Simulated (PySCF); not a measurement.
# Timings for TmH5O4: revPBE and CAM-B3LYP

TmH5O4 has 10 atoms, and is taken here with a charge of −1 and with spin multiplicity 1. A run at the CAM-B3LYP level (112 basis functions) finished in 8.3 s in PySCF, on 2 threads of an Arm Neoverse V2, building on an earlier run. Every run below took under ten seconds.

Neighbour distances: Tm–O 2.19 to 2.64 Å, Tm–H 2.46 to 2.47 Å, O–H 0.96 to 1.00 Å. Single points with forces, computed with PySCF 2.14.0. Settings: Tm lcecp-0-SVP with ECP59, O def2-SVP, H def2-SVP (112 functions); density fitting; 13 f electrons in the core, outside the multiplicity; started from an earlier run. Hardware for each run: 2 threads of an Arm Neoverse V2.
- revPBE: 7.1 s; energy −336.26226 hartree, HOMO–LUMO gap 3.55 eV
- CAM-B3LYP: 8.3 s; energy −336.19927 hartree, HOMO–LUMO gap 7.77 eV

No ratio is drawn from the two times, because of a start from an earlier run.

The CAM-B3LYP run was launched with `OMP_NUM_THREADS=2 python run.py`.

Each time is the wall time of a single run on a host shared with other jobs, which makes it rough. Results belong to these settings; their convergence is not shown here.
